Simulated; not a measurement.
# C5H7B: results and run times by method

C5H7B (SMILES C#CBC1CC1) has 13 atoms, and is taken here as neutral and with spin multiplicity 1. A run at the CCSD(T)/def2-SVP level (119 basis functions) needed 17 s, on 2 threads of an Intel Xeon at 2.7 GHz.

Neighbour distances: C–C 1.22 to 1.54 Å, B–C 1.52 to 1.54 Å, C–H 1.08 to 1.10 Å, B–H 1.21 Å. Single points, run with an electronic-structure code. Hardware for each run: 2 threads of an Intel Xeon at 2.7 GHz.

| Method | Basis | Energy (hartree) | Correlation energy (hartree) | Wall time | Notes |
| --- | --- | --- | --- | --- | --- |
| MP2 | def2-TZVPP (284 functions) | −218.99005 | −0.90101 | 13 s | 6 frozen orbitals |
| CCSD(T) | def2-SVP (119 functions) | −218.67863 | −0.82771 | 17 s | 6 frozen orbitals |

No ratio is drawn from the two times, since the runs differ in settings.

Another geometry was used too. Neighbour distances: C–C 1.21 to 1.52 Å, B–C 1.51 to 1.54 Å, C–H 1.05 to 1.09 Å, B–H 1.17 Å. Single point, computed with an electronic-structure code. Settings: def2-SVP (119 functions); no search from other starts. r²SCAN-D4 took 2.9 s on 2 threads of an Intel Xeon at 2.7 GHz. Result: energy −219.19396 hartree.

The CCSD(T)/def2-SVP run was launched with `dft run input.yaml --threads 2 --pin off --max-ram 4350MiB --events-out events.jsonl --progress --plain --runs-dir runs`.

Times are wall-clock times, each measured once on a host shared with other jobs, which makes it rough. The program was a development build of December 2026, and later builds may differ in speed. Unless noted, its times include a search for a lower state from other starts. Results belong to these settings; their convergence is not shown here.
